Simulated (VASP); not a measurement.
# How long does HSE06 take for Hf3Rh?

The system is a crystal of composition Hf3Rh. A run at the HSE06 level (4 atoms, 3×3×3 k mesh) finished in 6.3 min in VASP, with 1 MPI rank on an Intel Xeon 6975P-C (Granite Rapids).

Starting cell: 4 atoms, space group Pm-3m, edges of 4.119 Å, angles of 90°, 17.48 Å³ per atom. Relaxation of cell and atoms, computed with VASP 6.6.1. Settings: plane waves to 600 eV with PAW (Hf_pv, Rh_pv); a 4×4×4 k mesh; no spin polarisation. PBE took 4.8 min with 1 MPI rank on a virtual AMD Turin. Result: relaxed volume 19.77 Å³/atom, no gap.

A busy host probably lengthened the run of PBE.

Another cell: 4 atoms, space group Pm-3m, edges of 4.446 Å, angles of 90°, 21.97 Å³ per atom. Single point with fields on a grid, run with VASP 6.6.1. Settings: plane waves to 400 eV with PAW (Hf_pv, Rh_pv); a 3×3×3 k mesh; no spin polarisation. HSE06 took 6.3 min with 1 MPI rank on an Intel Xeon 6975P-C (Granite Rapids). Result: no gap, pressure −13.4 GPa.

The time of HSE06 includes a first step with PBE, which took 5.7 s.

Each step of the HSE06 run was launched with `mpirun -np 1 vasp_std > vasp.out`.

Each time is the wall time of a single run on a shared host, where other jobs can slow it. The 3×3×3 mesh is coarse, and a denser one would cost more. Results belong to these settings; their convergence is not shown here.
